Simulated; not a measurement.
# What PBE and r²SCAN cost for Li3Cu3P2O8

The system is a periodic cell of composition Li3Cu3P2O8. A run at the r²SCAN level (16 atoms, 5×5×4 k mesh) finished in 2.5 min, on 1 thread of an Intel Xeon 6975P-C (Granite Rapids).

Cell: 16 atoms, space group P1, edges of 5.099, 5.489 and 6.160 Å, angles of 90.4°, 90.1° and 90.2°, 10.77 Å³ per atom. Single points with forces, stress, populations and field gradients, run with an electronic-structure code. Settings: a 5×5×4 k mesh; no spin polarisation. Each one ran with 1 thread of an Intel Xeon 6975P-C (Granite Rapids).
- PBE (plane waves to 420 eV with PAW): 76 s; gap 0.80 eV, pressure 0.7 GPa, largest force 0.182 eV/Å
- r²SCAN (plane waves to 500 eV with PAW; also fields on a grid): 2.5 min; gap 1.09 eV, pressure −4.6 GPa, largest force 0.648 eV/Å

No ratio is drawn from the two times, since the runs differ in settings.

The r²SCAN run was launched with `dft run input.yaml --threads 1 --pin off --max-ram 3072MiB --backend cpu --events-out ev --progress --plain --runs-dir out`.

Times are wall-clock times, each measured once on a host shared with other jobs, which makes it rough. The program was a development build of December 2026, and later builds may differ in speed. Gaps are read on the k mesh, which can miss the band edges. Results belong to these settings; their convergence is not shown here.
